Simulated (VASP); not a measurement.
# CaZnSi: results and run times by method

The system is a crystal of composition CaZnSi. A run at the r²SCAN level (3 atoms, 9×9×8 k mesh) took 2.7 min in VASP, with 1 MPI rank on an Intel Xeon Platinum 8375C (Ice Lake).

Cell: 3 atoms, space group P-6m2, edges of 4.159, 4.159 and 4.341 Å, angles of 90°, 90° and 120°, 21.67 Å³ per atom. Single points with forces and stress, computed with VASP 6.6.1. Settings: a 9×9×8 k mesh; no spin polarisation. Each run used 1 MPI rank on an Intel Xeon Platinum 8375C (Ice Lake).

| Method | Basis | Gap (eV) | Pressure (GPa) | Wall time |
| --- | --- | --- | --- | --- |
| PBEsol | PAW (Ca_sv, Si, Zn), 500 eV | none | −2.1 | 53 s |
| r²SCAN | PAW (Ca_sv, Si, Zn), 550 eV | none | −0.8 | 2.7 min |

No cost ratio is given, since the runs differ in settings. The time of r²SCAN includes a first step with PBE, which took 50 s.

Each step of the r²SCAN run was launched with `mpirun -np 1 vasp_std > vasp.out`.

Each time is the wall time of a single run on a shared host, where other jobs can slow it. The results hold for the settings shown, and need not be converged.
